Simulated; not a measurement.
# CGeN: results and run times by method

CGeN has 3 atoms, and is taken here with a charge of +1 and with spin multiplicity 3, which need not be its ground state. A run at the CCSDT(Q)/cc-pVDZ level (55 basis functions) took 58 s, on 1 thread of an Arm Neoverse V2. Every run below took under a minute.

Neighbour distances: Ge–C 1.95 Å, C–N 1.16 Å. Single points, run with an electronic-structure code.

| Method | Basis | Energy (hartree) | Correlation energy (hartree) | Wall time | Hardware | Notes |
| --- | --- | --- | --- | --- | --- | --- |
| PBE | cc-pVDZ (55 functions) | −2168.93801 | – | 8.5 s | 1 thread, Arm Neoverse V2 | unrestricted |
| r²SCAN | cc-pVDZ (55 functions) | −2169.28620 | – | 27 s | 1 thread, Arm Neoverse V2 | unrestricted |
| HF | cc-pVDZ (55 functions) | −2167.22749 | – | 4.2 s | 1 thread, Arm Neoverse V2 | unrestricted |
| B3LYP | cc-pVDZ (55 functions) | −2169.39307 | – | 5.5 s | 1 thread, Arm Neoverse V2 | unrestricted |
| PBE0 | cc-pVDZ (55 functions) | −2168.97477 | – | 4.4 s | 1 thread, Arm Neoverse V2 | unrestricted |
| ωB97M-V | cc-pVDZ (55 functions) | −2169.20811 | – | 14 s | 1 thread, Arm Neoverse V2 | unrestricted |
| B2PLYP | cc-pVDZ (55 functions) | −2168.85427 | – | 8.5 s | 1 thread, Arm Neoverse V2 | 16 frozen orbitals; unrestricted |
| MP2 | cc-pVDZ (55 functions) | −2167.53755 | −0.31461 | 11 s | 1 thread, Arm Neoverse V2 | 16 frozen orbitals; restricted open-shell |
| RPA@PBE | cc-pVDZ (55 functions) | −2167.70439 | −0.54088 | 14 s | 1 thread, Arm Neoverse V2 | 16 frozen orbitals; unrestricted |
| SC-NEVPT2(10,7) | cc-pVDZ (55 functions) | −2167.52635 | – | 17 s | 1 thread, Arm Neoverse V2 | frozen core; restricted open-shell |
| CCSD(T) | cc-pVDZ (55 functions) | −2167.57184 | −0.34436 | 22 s | 1 thread, Arm Neoverse V2 | 16 frozen orbitals; unrestricted |
| CCSD(T) | cc-pVTZ (103 functions) | −2167.73064 | −0.41297 | 44 s | 1 × NVIDIA H100 + 2 threads, AMD EPYC 7R13 (Zen 3) | 16 frozen orbitals; restricted open-shell; also forces |
| CCSDT(Q) | cc-pVDZ (55 functions) | −2167.57768 | −0.35019 | 58 s | 1 thread, Arm Neoverse V2 | 16 frozen orbitals; unrestricted |

No ratio to PBE/cc-pVDZ is drawn for the higher levels, because of different hardware or settings or searches for a lower state. CCSDT(Q)/cc-pVDZ lies 5.84 millihartree below CCSD(T)/cc-pVDZ. The T1 diagnostic reaches 0.080, so coupled cluster is less dependable here than usual.

The CCSDT(Q)/cc-pVDZ run was launched with `dft run in.yaml --threads 1 --pin off --events-out ev --progress --plain --max-ram 2393MiB`.

Times are wall-clock times, each measured once on a shared host, where other jobs can slow it. Other jobs may have used the GPU too. The program was a development build of December 2026, and later builds may differ in speed. Unless noted, its times include a search for a lower state from other starts. The results hold for the settings shown, and need not be converged.
